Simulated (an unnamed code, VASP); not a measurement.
# How long does HSE06 take for As?

The system is a crystal of composition As. A relaxation of cell and atoms at the HSE06 level (2 atoms, 4×4×5 k mesh) finished in 47 min in VASP, with 1 MPI rank on an Intel Xeon.

Starting cell: 2 atoms, space group P6/mmm, edges of 4.566, 4.566 and 2.834 Å, angles of 90°, 90° and 120°, 25.59 Å³ per atom. Relaxations of cell and atoms, computed with VASP 6.6.1. Settings: plane waves to 600 eV with PAW (As); no spin polarisation.

| Method | k mesh | Relaxed volume (Å³/atom) | Gap (eV) | Wall time | Hardware |
| --- | --- | --- | --- | --- | --- |
| PBEsol | 7×7×9 | 24.39 | none | 73 s | 1 MPI rank, Intel Xeon Platinum 8488C (Sapphire Rapids) |
| r²SCAN | 7×7×9 | 24.94 | none | 3.2 min | 1 MPI rank, Intel Xeon 6975P-C (Granite Rapids) |
| HSE06 | 4×4×5 | 24.40 | none | 47 min | 1 MPI rank, Intel Xeon |

No ratio to PBEsol is drawn for r²SCAN or HSE06, since the runs differ in hardware and settings. The cell relaxes to 24.94 Å³ per atom with r²SCAN, against 24.39 with PBEsol. The time of HSE06 includes a first step with PBE, which took 7.4 s. A busy host probably lengthened the run of r²SCAN.

The cell is the same as at the start above. Single points with forces and stress, computed with the unnamed code. Settings: no spin polarisation.

| Method | Basis | k mesh | Gap (eV) | Pressure (GPa) | Notes |
| --- | --- | --- | --- | --- | --- |
| PBE | all-electron LAPW | 4×4×5 | none | −0.6 |  |
| r²SCAN | PAW, 500 eV | 7×7×9 | none | −1.7 | also bands on a path |
| HF | PAW, 420 eV | 4×4×5 | none | −0.8 |  |
| PBE0 | PAW, 420 eV | 4×4×5 | none | −3.0 |  |

No ratio to PBE is drawn for r²SCAN or PBE0, since the runs differ in hardware and settings.

Each step of the HSE06 run was launched with `mpirun -np 1 vasp_std > vasp.out`.

Times are wall-clock times, each measured once on a shared host, where other jobs can slow it. The results hold for the settings shown, and need not be converged.
